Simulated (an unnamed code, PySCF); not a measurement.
What LDA and CCSD(T) cost for C2H11NSi2

C2H11NSi2 (SMILES CC[SiH](N)[SiH3]) has 16 atoms, and is taken here as neutral and with spin multiplicity 1. A run at the CCSD(T)/def2-TZVPP level (331 basis functions) took 14 s in the unnamed code, on one NVIDIA H100 GPU and 2 threads of an AMD EPYC 7R13 (Zen 3).

Neighbour distances include: Si–Si 2.34 Å, Si–N 1.73 Å, Si–C 1.88 Å, C–C 1.53 Å. Single points, run with the unnamed code. Each one ran with one NVIDIA H100 GPU and 2 threads of an AMD EPYC 7R13 (Zen 3).

Method     Basis                       Energy (hartree)  Correlation energy (hartree)  HOMO–LUMO gap (eV)  Dipole (D)  Wall time  Notes
LDA        def2-TZVPP (331 functions)  −713.09130        –                             5.12                –           6.5 s
revPBE-D4  def2-TZVPP (331 functions)  −716.54153        –                             5.24                –           7.5 s
B97M-V     def2-TZVPP (331 functions)  −716.51890        –                             5.70                –           8.0 s
r²SCAN-D4  def2-TZVPP (331 functions)  −716.53745        –                             5.84                1.40        7.0 s      also forces
BHLYP-D4   def2-TZVPP (331 functions)  −716.60281        –                             9.48                –           9.0 s
HSE06-D4   def2-TZVPP (331 functions)  −716.24861        –                             6.61                –           10 s
PBE0-D4    def2-TZVPP (331 functions)  −716.27131        –                             7.39                –           8.0 s
B2PLYP     def2-TZVPP (331 functions)  −716.30144        –                             –                   –           7.5 s      13 frozen orbitals
MP2        cc-pVTZ (312 functions)     −715.38772        −0.82672                      –                   –           5.5 s      13 frozen orbitals
RPA@PBE    def2-TZVPP (331 functions)  −715.95663        −1.45669                      –                   –           6.0 s      13 frozen orbitals
CCSD(T)    def2-TZVPP (331 functions)  −715.49173        −0.92977                      –                   –           14 s       13 frozen orbitals

No ratio to LDA/def2-TZVPP is drawn for the higher levels, because of different settings or a GPU on a shared host.

Another geometry was used too. Neighbour distances include: Si–Si 2.35 Å, Si–N 1.74 Å, Si–C 1.89 Å, C–C 1.53 Å. NMR calculations, run with PySCF 2.14.0 (with in-house routines). Settings: density fitting. Each run used 1 thread of an Arm Neoverse N1.

Method  Basis                     Mean C shielding (ppm)  Mean H shielding (ppm)  HOMO–LUMO gap (eV)  Notes
KT2     pcSseg-2 (348 functions)  169.7                   29.23                   5.09
PBE0    pcSseg-1 (154 functions)  174.4                   29.38                   7.58                continuum solvent, chloroform

The CCSD(T)/def2-TZVPP run was launched with:
    dft run in.yaml --threads 2 --pin off --events-out ev --progress --plain --max-ram 32768MiB --backend cuda --devices 0, --max-vram 18GiB

Times are wall-clock times, each measured once on a shared host, where other jobs can slow it. Other jobs may have used the GPU too. The times of the unnamed code are those of a development build of December 2026. Unless noted, its times include a search for a lower state from other starts. Results belong to these settings; their convergence is not shown here.
